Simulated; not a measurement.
# Timings for Al47CHO72: PBE, HSE06 and more

The system is a supercell of composition Al47CHO72. A run at the HSE06 level (121 atoms, 1×1×1 shifted k mesh) took 10 min, on 7 threads of an Arm Neoverse V2.

Cell: 121 atoms, edges of 9.548, 9.548 and 13.014 Å, angles of 90°, 90° and 120°, 8.49 Å³ per atom. Single points with forces, populations and analysis of states, run with an electronic-structure code. Settings: a 1×1×1 shifted k mesh; no spin polarisation; symmetry off.
- PBE (plane waves to 420 eV with PAW): 8.0 s on one NVIDIA H100 GPU and 4 threads of an AMD EPYC 7R13 (Zen 3); gap 6.18 eV, largest force 0.409 eV/Å
- r²SCAN (plane waves to 500 eV with PAW): 11 s on one NVIDIA H100 GPU and 4 threads of an AMD EPYC 7R13 (Zen 3); gap 7.03 eV, largest force 0.753 eV/Å
- HSE06 (plane waves to 420 eV with PAW): 10 min on 7 threads of an Arm Neoverse V2; gap 8.08 eV, largest force 0.675 eV/Å

No ratio to PBE is drawn for r²SCAN or HSE06, since the runs differ in hardware or settings. The gap is 1.90 eV wider with HSE06 than with PBE.

The r²SCAN run was launched with `dft run in.yaml --threads 4 --pin off --max-ram 61750MiB --runs-dir r --events-out ev --progress --plain --backend cuda --devices 0, --max-vram 37GiB`.

Each time is the wall time of a single run on a host shared with other jobs, which makes it rough. Other jobs may have used the GPU too. The times of the program are those of a development build of December 2026. Gaps lie between the cell's highest filled and lowest empty level on the k mesh. The 1×1×1 mesh is coarse, and a denser one would cost more. The results hold for the settings shown, and need not be converged.
